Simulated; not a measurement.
# Timings for LiZn2GeBr: PBE and r²SCAN

The system is a crystal of composition LiZn2GeBr. A run at the r²SCAN level (10 atoms, 6×6×8 k mesh) needed 1.8 min, on 1 thread of an AMD EPYC 7R43 (Zen 3). Every run below took under ten minutes.

Cell: 10 atoms, space group Cmcm, edges of 8.751, 8.751 and 4.866 Å, angles of 90°, 90° and 136.2°, 25.80 Å³ per atom. Single points with forces and stress, computed with an electronic-structure code. Settings: a 6×6×8 k mesh; no spin polarisation. Each run used 1 thread of an AMD EPYC 7R43 (Zen 3).

| Method | Basis | Gap (eV) | Pressure (GPa) | Largest force (eV/Å) | Wall time | Notes |
| --- | --- | --- | --- | --- | --- | --- |
| PBE | PAW, 420 eV | none | 0.0 | 0.008 | 5.6 min | also bands on a path, DOS, Bader charges, populations and fields on a grid |
| r²SCAN | PAW, 500 eV | 0.06 | −1.4 | 0.255 | 1.8 min |  |

No ratio is drawn from the two times, since the runs differ in settings.

The r²SCAN run was launched with `dft run input.yaml --threads 1 --pin off --max-ram 2560MiB --backend cpu --events-out ev --progress --plain --runs-dir out`.

Times are wall-clock times, each measured once on a host shared with other jobs, which makes it rough. The times of the program are those of a development build of December 2026. Gaps are read on the k mesh, which can miss the band edges. The results hold for the settings shown, and need not be converged.
